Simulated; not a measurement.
# C3H9FSi: results and run times by method

C3H9FSi (SMILES CCC[SiH2]F) has 14 atoms, and is taken here as neutral and with spin multiplicity 1. A run at the CCSD(T)/def2-SVP level (119 basis functions) finished in 16 s, on 2 threads of an Arm Neoverse V1. Every run below took under a minute.

Neighbour distances include: Si–F 1.63 Å, Si–C 1.87 Å, C–C 1.52 to 1.53 Å, Si–H 1.49 Å. Single points, run with an electronic-structure code. Hardware for each run: 2 threads of an Arm Neoverse V1.
- MP2 (def2-TZVPP, 292 functions; 9 frozen orbitals): 8.1 s; energy −508.29600 hartree, correlation energy −0.90626 hartree
- CCSD(T) (def2-SVP, 119 functions; 9 frozen orbitals): 16 s; energy −507.82641 hartree, correlation energy −0.80101 hartree

No cost ratio is given, since the runs differ in settings.

Another geometry was used too. Neighbour distances include: Si–F 1.61 Å, Si–C 1.90 Å, C–C 1.52 to 1.53 Å, Si–H 1.46 Å. Single point, run with an electronic-structure code. Settings: def2-SVP (119 functions); no search from other starts. r²SCAN-D4 took 2.9 s on 2 threads of an Arm Neoverse V1. Result: energy −508.72563 hartree.

The CCSD(T)/def2-SVP run was launched with `dft run input.yaml --threads 2 --pin off --max-ram 4350MiB --events-out events.jsonl --progress --plain --runs-dir runs`.

Each time is the wall time of a single run on a shared host, where other jobs can slow it. The times of the program are those of a development build of December 2026. Unless noted, its times include a search for a lower state from other starts. Results belong to these settings; their convergence is not shown here.
